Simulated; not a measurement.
# What PBE and CCSD(T) cost for GaCl

GaCl has 2 atoms, and is taken here with a charge of −1 and with spin multiplicity 2. A run at the CCSD(T)/def2-TZVPP level (90 basis functions) took 6.9 s, on 1 thread of an Arm Neoverse V2. Every run below took under a minute.

Neighbour distances: Ga–Cl 2.38 Å. Single points, computed with an electronic-structure code. Settings: def2-TZVPP (90 functions); unrestricted. Each run used 1 thread of an Arm Neoverse V2.

| Method | Energy (hartree) | Correlation energy (hartree) | Wall time | Notes |
| --- | --- | --- | --- | --- |
| BLYP | −2385.20422 | – | 3.0 s |  |
| PBE | −2384.65349 | – | 2.2 s |  |
| r²SCAN | −2385.09008 | – | 5.7 s |  |
| HF | −2382.82078 | – | 2.0 s |  |
| B3LYP | −2385.20140 | – | 3.9 s |  |
| PBE0-D4 | −2384.72868 | – | 4.2 s |  |
| ωB97M-V | −2385.00485 | – | 10 s |  |
| B2PLYP | −2384.63565 | – | 3.3 s | 14 frozen orbitals |
| MP2 | −2383.21119 | −0.39041 | 2.4 s | 14 frozen orbitals |
| RPA@PBE | −2383.41200 | −0.62834 | 3.6 s | 14 frozen orbitals |
| CCSD(T) | −2383.24636 | −0.42559 | 6.9 s | 14 frozen orbitals |

No ratio to PBE is drawn for the higher levels, because of different settings or searches for a lower state. MP2 gives 92 % of the correlation energy of CCSD(T).

The CCSD(T) run was launched with `dft run input.yaml --threads 1 --pin off --max-ram 3480MiB --events-out events.jsonl --progress --plain --runs-dir runs`.

Times are wall-clock times, each measured once on a shared host, where other jobs can slow it. The program was a development build of December 2026, and later builds may differ in speed. Unless noted, its times include a search for a lower state from other starts. The results hold for the settings shown, and need not be converged.
